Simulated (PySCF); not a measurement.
# What PBE and MP2 cost for MoN2H2ClF

MoN2H2ClF (SMILES [NH]=[Mo](=[NH])([F])[Cl]) has 7 atoms, and is taken here as neutral and with spin multiplicity 1. A run at the MP2/def2-SVPD level (140 basis functions) finished in 2.2 min in PySCF, on 1 thread of an Intel Xeon at 2.5 GHz (Skylake/Cascade Lake). Every run below took under five minutes.

Neighbour distances: Mo–Cl 2.27 Å, Mo–F 1.86 Å, Mo–N 1.71 Å, N–H 1.01 Å. Single points with forces, run with PySCF 2.14.0. Settings: core potential. Each run used 1 thread of an Intel Xeon at 2.5 GHz (Skylake/Cascade Lake).

| Method | Basis | Energy (hartree) | Correlation energy (hartree) | HOMO–LUMO gap (eV) | Dipole (D) | Wall time | Notes |
| --- | --- | --- | --- | --- | --- | --- | --- |
| PBE | def2-SVPD (140 functions) | −738.44307 | – | 3.86 | 3.14 | 2.2 min |  |
| HF | def2-SVP (101 functions) | −736.24470 | – | 12.69 | 3.79 | 31 s |  |
| B3LYP | def2-SVP (101 functions) | −738.80574 | – | 5.58 | 3.32 | 77 s |  |
| PBE0 | def2-SVP (101 functions) | −738.38263 | – | 6.05 | 3.40 | 81 s |  |
| MP2 | def2-SVPD (140 functions) | −737.45017 | −1.18138 | – | – | 2.2 min | 8 frozen orbitals |

At the same numerical settings on the same kind of machine, MP2/def2-SVPD took about as long as PBE/def2-SVPD. No ratio to PBE/def2-SVPD is drawn for B3LYP/def2-SVP or PBE0/def2-SVP, since the runs differ in settings.

The MP2/def2-SVPD run was launched with `OMP_NUM_THREADS=1 python run.py`.

Each time is the wall time of a single run on a shared host, where other jobs can slow it. Results belong to these settings; their convergence is not shown here.
